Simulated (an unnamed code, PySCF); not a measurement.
What BLYP and CCSD(T) cost for C5H11NO

C5H11NO (SMILES CCC(=O)N(C)C) has 18 atoms, and is taken here as neutral and with spin multiplicity 1. A run at the CCSD(T)/def2-TZVPP level (371 basis functions) finished in 22 s in the unnamed code, on one NVIDIA H100 GPU and 2 threads of an AMD EPYC 7R13 (Zen 3).

Neighbour distances: C–O 1.22 Å, C–N 1.36 to 1.44 Å, C–C 1.51 to 1.52 Å, C–H 1.09 to 1.10 Å. Single points, computed with the unnamed code. Each run used one NVIDIA H100 GPU and 2 threads of an AMD EPYC 7R13 (Zen 3).

Method      Basis                       Energy (hartree)  Correlation energy (hartree)  HOMO–LUMO gap (eV)  Dipole (D)  Wall time  Notes
BLYP-D4     def2-TZVPP (371 functions)  −327.15887        –                             5.07                –           8.0 s
revPBE-D4   def2-TZVPP (371 functions)  −327.21236        –                             5.10                –           6.0 s
B97M-V      def2-TZVPP (371 functions)  −327.24237        –                             5.81                –           6.5 s
r²SCAN-D4   def2-TZVPP (371 functions)  −327.08276        –                             5.70                3.71        8.5 s      also forces
HSE06-D4    def2-TZVPP (371 functions)  −326.87557        –                             6.76                –           3.8 s
PBE0-D4     def2-TZVPP (371 functions)  −326.89492        –                             7.54                –           6.5 s
r²SCAN0-D4  def2-TZVPP (371 functions)  −327.04610        –                             7.96                –           7.0 s
B2PLYP      def2-TZVPP (371 functions)  −326.98898        –                             –                   –           7.0 s      7 frozen orbitals
MP2         def2-QZVPP (729 functions)  −326.59219        −1.38644                      –                   –           7.0 s      7 frozen orbitals
RPA@PBE     def2-TZVPP (371 functions)  −327.22690        −2.11262                      –                   –           4.2 s      7 frozen orbitals
CCSD(T)     def2-TZVPP (371 functions)  −326.59787        −1.40723                      –                   –           22 s       7 frozen orbitals

No ratio to BLYP-D4/def2-TZVPP is drawn for the higher levels, because of different settings or a GPU on a shared host.

Neighbour distances: C–O 1.22 Å, C–N 1.36 to 1.44 Å, C–C 1.51 to 1.52 Å, C–H 1.09 to 1.10 Å. NMR calculations, run with PySCF 2.14.0 (with in-house routines). Settings: pcSseg-2 (406 functions); density fitting. Hardware for each run: 2 threads of an Intel Xeon at 2.5 GHz.

Method   Mean C shielding (ppm)  Mean H shielding (ppm)  HOMO–LUMO gap (eV)
KT3      127.4                   29.27                   5.14
ωB97X-D  127.0                   29.33                   10.76

At the same numerical settings on the same kind of machine, ωB97X-D took about as long as KT3.

The CCSD(T)/def2-TZVPP run was launched with:
    dft run in.yaml --threads 2 --pin off --events-out ev --progress --plain --max-ram 32768MiB --backend cuda --devices 0, --max-vram 18GiB

Times are wall-clock times, each measured once on a host shared with other jobs, which makes it rough. Other jobs may have used the GPU too. The unnamed code was a development build of December 2026, and later builds may differ in speed. Unless noted, its times include a search for a lower state from other starts. Results belong to these settings; their convergence is not shown here.
